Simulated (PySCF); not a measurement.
# Timings for C5H9NO: LC-ωPBE and PBE0

C5H9NO (SMILES NCC1CCC1=O) has 16 atoms, and is taken here as neutral and with spin multiplicity 1. An NMR calculation at the PBE0/pcSseg-1 level (164 basis functions) needed 20 s in PySCF, on 1 thread of an Arm Neoverse V1. Every run below took under a minute.

Neighbour distances include: C–O 1.20 Å, C–N 1.45 Å, C–C 1.51 to 1.54 Å, N–H 1.01 to 1.02 Å. NMR calculations, run with PySCF 2.14.0 (with in-house routines). Settings: density fitting. Each one ran with 1 thread of an Arm Neoverse V1.
- LC-ωPBE (IGLO-II, 208 functions): 42 s; mean C shielding 115.8 ppm, mean H shielding 29.93 ppm, HOMO–LUMO gap 11.53 eV
- PBE0 (pcSseg-1, 164 functions; also field gradients): 20 s; mean C shielding 109.1 ppm, mean H shielding 29.36 ppm, HOMO–LUMO gap 6.36 eV

No cost ratio is given, since the runs differ in settings.

Each time is the wall time of a single run on a shared host, where other jobs can slow it. Results belong to these settings; their convergence is not shown here.
